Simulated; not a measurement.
# How long does PBE0 take for C2H3AlP?

C2H3AlP (SMILES C#[C][AlH][PH-]) has 7 atoms, and is taken here with a charge of −1 and with spin multiplicity 3, which need not be its ground state. A run at the PBE0/def2-TZVPD level (187 basis functions) finished in 34 s, on 2 threads of an Intel Xeon at 2.5 GHz (Skylake/Cascade Lake). Every run below took under a minute.

Neighbour distances include: Al–P 2.21 Å, Al–C 1.97 Å, C–C 1.23 Å, P–H 1.44 Å. Single point, computed with an electronic-structure code. Settings: def2-TZVPD (187 functions); unrestricted. PBE0 took 34 s on 2 threads of an Intel Xeon at 2.5 GHz (Skylake/Cascade Lake). Result: energy −661.40850 hartree.

Another geometry was used too. Neighbour distances include: Al–P 2.22 Å, Al–C 2.00 Å, C–C 1.21 Å, P–H 1.38 Å. Single point, computed with an electronic-structure code. Settings: def2-SVPD (112 functions); unrestricted; no search from other starts. r²SCAN-D4 took 6.3 s on 2 threads of an Intel Xeon at 2.5 GHz (Skylake/Cascade Lake). Result: energy −661.36407 hartree.

The highest filled level lies above zero in at least one run, where the extra charge is then held only by the finite basis.

The PBE0/def2-TZVPD run was launched with `dft run input.yaml --threads 2 --pin off --max-ram 4350MiB --events-out events.jsonl --progress --plain --runs-dir runs`.

Times are wall-clock times, each measured once on a shared host, where other jobs can slow it. The times of the program are those of a development build of December 2026. Unless noted, its times include a search for a lower state from other starts. Results belong to these settings; their convergence is not shown here.
